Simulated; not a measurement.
# RbGaI4 at 2 levels of theory: results, times and hardware

The system is a crystal of composition RbGaI4. A relaxation of cell and atoms at the r²SCAN+rVV10 level (6 atoms, 4×4×4 k mesh) needed 1.7 min, on 2 threads of an AMD EPYC 7R13 (Zen 3). Every run below took under five minutes.

Starting cell: 6 atoms, space group I-4, edges of 7.095 Å, angles of 102.1°, 102.1° and 125.5°, 43.08 Å³ per atom. Relaxation of cell and atoms, computed with an electronic-structure code. Settings: plane waves to 500 eV with PAW; a 4×4×4 k mesh; no spin polarisation. r²SCAN+rVV10 took 1.7 min on 2 threads of an AMD EPYC 7R13 (Zen 3). Result: relaxed volume 42.43 Å³/atom, gap 2.92 eV.

Starting cell: 6 atoms, space group I-4, edges of 7.478 Å, angles of 123.8°, 123.8° and 83.5°, 46.09 Å³ per atom. Relaxation of cell and atoms, run with an electronic-structure code. Settings: plane waves to 420 eV with PAW; a 4×4×4 k mesh; no spin polarisation. PBEsol took 2.5 min on 2 threads of an AMD EPYC 7R13 (Zen 3). Result: relaxed volume 43.08 Å³/atom, gap 2.54 eV.

The r²SCAN+rVV10 run was launched with `dft run input.yaml --threads 2 --pin off --max-ram 20275MiB --backend cpu --events-out ev --progress --plain --runs-dir out`.

Times are wall-clock times, each measured once on a shared host, where other jobs can slow it. The times of the program are those of a development build of December 2026. Gaps are read on the k mesh, which can miss the band edges. Results belong to these settings; their convergence is not shown here.
